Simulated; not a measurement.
# Timings for C5H7ClO: r²SCAN, CCSD(T) and more

C5H7ClO (SMILES C=C(Cl)C=COC) has 14 atoms, and is taken here as neutral and with spin multiplicity 1. A run at the CCSD(T)/def2-SVP level (137 basis functions) needed 69 s, on 2 threads of an Intel Xeon at 2.5 GHz (Skylake/Cascade Lake).

Neighbour distances: C–Cl 1.76 Å, C–O 1.34 to 1.41 Å, C–C 1.35 to 1.45 Å, C–H 1.09 to 1.10 Å. Single points, run with an electronic-structure code. Hardware for each run: 2 threads of an Intel Xeon at 2.5 GHz (Skylake/Cascade Lake).
- MP2 (def2-TZVPP, 326 functions; 11 frozen orbitals): 42 s; energy −729.07752 hartree, correlation energy −1.24086 hartree
- CCSD(T) (def2-SVP, 137 functions; 11 frozen orbitals): 69 s; energy −728.46013 hartree, correlation energy −1.08765 hartree

No ratio is drawn from the two times, since the runs differ in settings.

Another geometry was used too. Neighbour distances: C–Cl 1.74 Å, C–O 1.35 to 1.41 Å, C–C 1.33 to 1.44 Å, C–H 1.07 to 1.09 Å. Single point, run with an electronic-structure code. Settings: def2-SVP (137 functions); no search from other starts. r²SCAN-D4 took 4.8 s on 2 threads of an Intel Xeon at 2.5 GHz (Skylake/Cascade Lake). Result: energy −729.58506 hartree, HOMO–LUMO gap 3.91 eV.

The CCSD(T)/def2-SVP run was launched with `dft run input.yaml --threads 2 --pin off --max-ram 5220MiB --events-out events.jsonl --progress --plain --runs-dir runs`.

Times are wall-clock times, each measured once on a shared host, where other jobs can slow it. The program was a development build of December 2026, and later builds may differ in speed. Unless noted, its times include a search for a lower state from other starts. Results belong to these settings; their convergence is not shown here.
